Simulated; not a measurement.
# Timings for C5H9BO: HF and r²SCAN

C5H9BO (SMILES BC1OCC1C=C) has 16 atoms, and is taken here as neutral and with spin multiplicity 1. A run at the r²SCAN-D4/def2-SVP level (143 basis functions) finished in 5.7 s, on 2 threads of an Intel Xeon at 2.5 GHz (Skylake/Cascade Lake). Every run below took under ten seconds.

Neighbour distances include: C–O 1.42 to 1.45 Å, C–C 1.32 to 1.56 Å, B–C 1.56 Å, C–H 1.08 to 1.10 Å. Single points, computed with an electronic-structure code. Hardware for each run: 2 threads of an Intel Xeon at 2.5 GHz (Skylake/Cascade Lake).
- r²SCAN-D4 (def2-SVP, 143 functions; no search from other starts): 5.7 s; energy −295.52016 hartree, HOMO–LUMO gap 3.45 eV
- HF (STO-3G, 44 functions): 0.92 s; energy −290.40790 hartree

No ratio is drawn from the two times, since the runs differ in settings.

The r²SCAN-D4/def2-SVP run was launched with `dft run input.yaml --threads 2 --pin off --max-ram 5220MiB --events-out events.jsonl --progress --plain --runs-dir runs`.

Times are wall-clock times, each measured once on a host shared with other jobs, which makes it rough. The times of the program are those of a development build of December 2026. Unless noted, its times include a search for a lower state from other starts. Results belong to these settings; their convergence is not shown here.
